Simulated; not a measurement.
# What r²SCAN and CCSD(T) cost for C6H4OS2

C6H4OS2 (SMILES Sc1cc2occc2s1) has 13 atoms, and is taken here as neutral and with spin multiplicity 1. A run at the CCSD(T)/def2-SVP level (154 basis functions) finished in 49 s, on 4 threads of an Arm Neoverse V1. Every run below took under a minute.

Neighbour distances include: C–S 1.73 to 1.77 Å, C–O 1.36 to 1.37 Å, C–C 1.37 to 1.43 Å, S–H 1.36 Å. Single points, run with an electronic-structure code. Each one ran with 4 threads of an Arm Neoverse V1.
- MP2 (def2-TZVPP, 357 functions; 17 frozen orbitals): 15 s; energy −1101.06329 hartree, correlation energy −1.52037 hartree
- CCSD(T) (def2-SVP, 154 functions; 17 frozen orbitals): 49 s; energy −1100.23931 hartree, correlation energy −1.31976 hartree

No ratio is drawn from the two times, since the runs differ in settings.

Another geometry was used too. Neighbour distances include: C–S 1.72 to 1.76 Å, C–O 1.34 to 1.35 Å, C–C 1.36 to 1.41 Å, S–H 1.33 Å. Single point, computed with an electronic-structure code. Settings: def2-SVP (154 functions); no search from other starts. r²SCAN-D4 took 3.3 s on 4 threads of an Arm Neoverse V1. Result: energy −1101.92382 hartree.

The CCSD(T)/def2-SVP run was launched with `dft run input.yaml --threads 4 --pin off --max-ram 7830MiB --events-out events.jsonl --progress --plain --runs-dir runs`.

Each time is the wall time of a single run on a shared host, where other jobs can slow it. The times of the program are those of a development build of December 2026. Unless noted, its times include a search for a lower state from other starts. Results belong to these settings; their convergence is not shown here.
